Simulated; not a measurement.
# The cost of calculations on C4H7FSi

C4H7FSi (SMILES C=C1C[SiH]1CF) has 13 atoms, and is taken here as neutral and with spin multiplicity 1. A run at the CCSD(T)/def2-TZVPP level (295 basis functions) took 14 min, on 4 threads of an Arm Neoverse V2.

Neighbour distances include: Si–C 1.81 to 1.89 Å, C–F 1.39 Å, C–C 1.32 to 1.51 Å, Si–H 1.48 Å. Single points, run with an electronic-structure code. Each run used 4 threads of an Arm Neoverse V2.

| Method | Basis | Energy (hartree) | Correlation energy (hartree) | HOMO–LUMO gap (eV) | Dipole (D) | Wall time | Notes |
| --- | --- | --- | --- | --- | --- | --- | --- |
| PBE-D4 | def2-TZVPP (295 functions) | −545.55674 | – | 4.55 | 1.61 | 3.0 s | also forces |
| r²SCAN-D4 | def2-TZVPP (295 functions) | −545.84095 | – | 4.98 | 1.67 | 5.5 s | also forces |
| PBE0-D4 | def2-TZVPP (295 functions) | −545.60107 | – | 6.69 | – | 3.5 s |  |
| ωB97M-V | def2-TZVPP (295 functions) | −545.87914 | – | 10.93 | 1.62 | 15 s | also forces |
| ωB97X-V | def2-TZVPP (295 functions) | −545.87716 | – | 11.22 | – | 9.5 s |  |
| B2PLYP | def2-TZVPP (295 functions) | −545.68120 | – | – | – | 7.0 s | 10 frozen orbitals |
| MP2 | def2-QZVPP (565 functions) | −545.05881 | −1.09712 | – | – | 37 s | 10 frozen orbitals |
| CCSD(T) | def2-TZVPP (295 functions) | −545.05503 | −1.11348 | – | – | 14 min | 10 frozen orbitals |

On like hardware and at like settings, r²SCAN-D4/def2-TZVPP took about 1.9 times as long as PBE-D4/def2-TZVPP, and ωB97M-V/def2-TZVPP about 4.9 times. No ratio to PBE-D4/def2-TZVPP is drawn for the other higher levels, since the runs differ in settings.

The CCSD(T)/def2-TZVPP run was launched with `dft run in.yaml --threads 4 --pin off --events-out ev --progress --plain --max-ram 10444MiB`.

Times are wall-clock times, each measured once on a host shared with other jobs, which makes it rough. The times of the program are those of a development build of December 2026. Unless noted, its times include a search for a lower state from other starts. The results hold for the settings shown, and need not be converged.
